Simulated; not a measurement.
# The cost of calculations on C5H7FGaN

C5H7FGaN (SMILES C#[C][GaH2-][N+]#CC(C)F) has 15 atoms, and is taken here as neutral and with spin multiplicity 1. A run at the r²SCAN-D4/def2-SVP level (165 basis functions) took 3.9 s, on 2 threads of an Intel Xeon at 2.7 GHz.

Neighbour distances include: Ga–N 2.04 Å, Ga–C 1.95 Å, C–F 1.38 Å, C–N 1.15 Å. Single points, run with an electronic-structure code. Each run used 2 threads of an Intel Xeon at 2.7 GHz.

| Method | Basis | Energy (hartree) | Wall time | Notes |
| --- | --- | --- | --- | --- |
| r²SCAN-D4 | def2-SVP (165 functions) | −2273.38068 | 3.9 s | no search from other starts |
| HF | STO-3G (60 functions) | −2243.67268 | 0.81 s |  |

No ratio is drawn from the two times, since the runs differ in settings.

The r²SCAN-D4/def2-SVP run was launched with `dft run input.yaml --threads 2 --pin off --max-ram 5220MiB --events-out events.jsonl --progress --plain --runs-dir runs`.

Times are wall-clock times, each measured once on a host shared with other jobs, which makes it rough. The program was a development build of December 2026, and later builds may differ in speed. Unless noted, its times include a search for a lower state from other starts. Results belong to these settings; their convergence is not shown here.
